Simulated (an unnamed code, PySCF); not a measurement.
# The cost of calculations on C3H5F3

C3H5F3 (SMILES CC(F)C(F)F) has 11 atoms, and is taken here as neutral and with spin multiplicity 1. A run at the CCSD(T)/def2-TZVPP level (256 basis functions) finished in 6.0 min in the unnamed code, on 4 threads of an Arm Neoverse V1.

Neighbour distances: C–F 1.35 to 1.38 Å, C–C 1.50 to 1.52 Å, C–H 1.09 to 1.10 Å. Single points, run with the unnamed code. Hardware for each run: 4 threads of an Arm Neoverse V1.

| Method | Basis | Energy (hartree) | Correlation energy (hartree) | HOMO–LUMO gap (eV) | Dipole (D) | Wall time | Notes |
| --- | --- | --- | --- | --- | --- | --- | --- |
| BLYP-D4 | def2-TZVPP (256 functions) | −416.96891 | – | 8.21 | – | 2.5 s |  |
| revPBE-D4 | def2-TZVPP (256 functions) | −416.92007 | – | 8.26 | – | 2.4 s |  |
| B97M-V | def2-TZVPP (256 functions) | −416.93226 | – | 9.02 | – | 12 s |  |
| r²SCAN-D4 | def2-TZVPP (256 functions) | −416.84716 | – | 9.19 | 1.43 | 6.0 s | also forces |
| HSE06-D4 | def2-TZVPP (256 functions) | −416.59847 | – | 10.05 | – | 3.7 s |  |
| PBE0-D4 | def2-TZVPP (256 functions) | −416.61775 | – | 10.83 | – | 3.3 s |  |
| ωB97X-V | def2-TZVPP (256 functions) | −416.90831 | – | 15.22 | – | 9.0 s |  |
| PBE-QIDH | def2-TZVPP (256 functions) | −416.56069 | – | – | – | 7.0 s | 6 frozen orbitals |
| MP2 | def2-QZVPP (492 functions) | −416.38763 | −1.35684 | – | – | 31 s | 6 frozen orbitals |
| RPA@PBE | def2-TZVPP (256 functions) | −416.88655 | −1.94480 | – | – | 7.5 s | 6 frozen orbitals |
| CCSD(T) | def2-TZVPP (256 functions) | −416.33536 | −1.32269 | – | – | 6.0 min | 6 frozen orbitals |

At the same numerical settings on the same kind of machine, PBE-QIDH/def2-TZVPP took about 2.8 times as long as BLYP-D4/def2-TZVPP, RPA@PBE/def2-TZVPP about 3.1 times and CCSD(T)/def2-TZVPP about 140 times. No ratio to BLYP-D4/def2-TZVPP is drawn for r²SCAN-D4/def2-TZVPP or MP2/def2-QZVPP, since the runs differ in settings.

Neighbour distances: C–F 1.35 to 1.38 Å, C–C 1.50 to 1.52 Å, C–H 1.09 to 1.10 Å. Single points, computed with the unnamed code. Each one ran with 1 thread of an Intel Xeon Platinum 8259CL (Cascade Lake).

| Method | Basis | Energy (hartree) | Correlation energy (hartree) | HOMO–LUMO gap (eV) | Dipole (D) | Wall time | Notes |
| --- | --- | --- | --- | --- | --- | --- | --- |
| PBE | STO-3G (35 functions) | −410.60684 | – | 8.41 | 0.65 | 5.7 s | also forces |
| CCSDT(Q) | STO-6G (35 functions) | −413.40191 | −0.26328 | – | – | 65 s | no frozen orbitals |

No cost ratio is given, since the runs differ in settings.

Neighbour distances: C–F 1.35 to 1.38 Å, C–C 1.50 to 1.52 Å, C–H 1.09 to 1.10 Å. Single points, run with PySCF 2.14.0. Each run used 1 thread of an Intel Xeon at 2.7 GHz.

| Method | Basis | Energy (hartree) | Correlation energy (hartree) | HOMO–LUMO gap (eV) | Dipole (D) | Notes |
| --- | --- | --- | --- | --- | --- | --- |
| BLYP | def2-SVP (109 functions) | −416.44006 | – | 8.45 | 1.71 | also forces |
| r²SCAN | def2-TZVP (216 functions) | −416.84328 | – | 9.10 | 1.97 | also forces |
| HF | def2-SVP (109 functions) | −414.50595 | – | 18.55 | 2.27 | also forces |
| PBE0 | def2-SVP (109 functions) | −416.11549 | – | 11.30 | 1.93 | also forces |
| CCSD(T) | 6-31G* (94 functions) | −415.77036 | −0.94629 | – | – | 6 frozen orbitals |

The CCSD(T)/def2-TZVPP run was launched with `dft run in.yaml --threads 4 --pin off --events-out ev --progress --plain --max-ram 10444MiB`.

Each time is the wall time of a single run on a shared host, where other jobs can slow it. The times of the unnamed code are those of a development build of December 2026. Unless noted, its times include a search for a lower state from other starts. The results hold for the settings shown, and need not be converged.
